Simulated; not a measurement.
# How long does r²SCAN take for ScHfRu2?

The system is a crystal of composition ScHfRu2. A relaxation of cell and atoms at the r²SCAN level (4 atoms, 12×12×12 k mesh) took 2.5 min, on 1 thread of an Arm Neoverse V1. Every run below took under five minutes.

Starting cell: 4 atoms, space group Fm-3m, edges of 4.563 Å, angles of 60°, 16.80 Å³ per atom. Relaxations of cell and atoms, run with an electronic-structure code. Settings: a 12×12×12 k mesh; no spin polarisation.

| Method | Basis | Relaxed volume (Å³/atom) | Gap (eV) | Wall time | Hardware |
| --- | --- | --- | --- | --- | --- |
| PBE | PAW, 420 eV | 16.76 | none | 43 s | 1 thread, Intel Xeon Platinum 8259CL (Cascade Lake) |
| r²SCAN | PAW, 500 eV | 16.49 | none | 2.5 min | 1 thread, Arm Neoverse V1 |

No cost ratio is given, since the runs differ in hardware and settings.

The r²SCAN run was launched with `dft run input.yaml --threads 1 --pin off --max-ram 2560MiB --backend cpu --events-out ev --progress --plain --runs-dir out`.

Each time is the wall time of a single run on a shared host, where other jobs can slow it. The times of the program are those of a development build of December 2026. Results belong to these settings; their convergence is not shown here.
